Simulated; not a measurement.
# C3H5BF2O2 at 2 levels of theory: results, times and hardware

C3H5BF2O2 (SMILES [H][O+]=C1CC[B-](F)(F)O1) has 13 atoms, and is taken here as neutral and with spin multiplicity 1. A run at the r²SCAN-D4/def2-SVP level (137 basis functions) needed 2.5 s, on 2 threads of an Intel Xeon at 2.7 GHz.

Neighbour distances include: C–O 1.23 to 1.31 Å, B–F 1.35 Å, B–O 1.76 Å, C–C 1.49 to 1.53 Å. Single points, run with an electronic-structure code. Hardware for each run: 2 threads of an Intel Xeon at 2.7 GHz.
- r²SCAN-D4 (def2-SVP, 137 functions; no search from other starts): 2.5 s; energy −491.86517 hartree
- HF (STO-3G, 45 functions): 0.42 s; energy −483.40847 hartree

No ratio is drawn from the two times, since the runs differ in settings.

The r²SCAN-D4/def2-SVP run was launched with `dft run input.yaml --threads 2 --pin off --max-ram 5220MiB --events-out events.jsonl --progress --plain --runs-dir runs`.

Times are wall-clock times, each measured once on a host shared with other jobs, which makes it rough. The program was a development build of December 2026, and later builds may differ in speed. Unless noted, its times include a search for a lower state from other starts. Results belong to these settings; their convergence is not shown here.
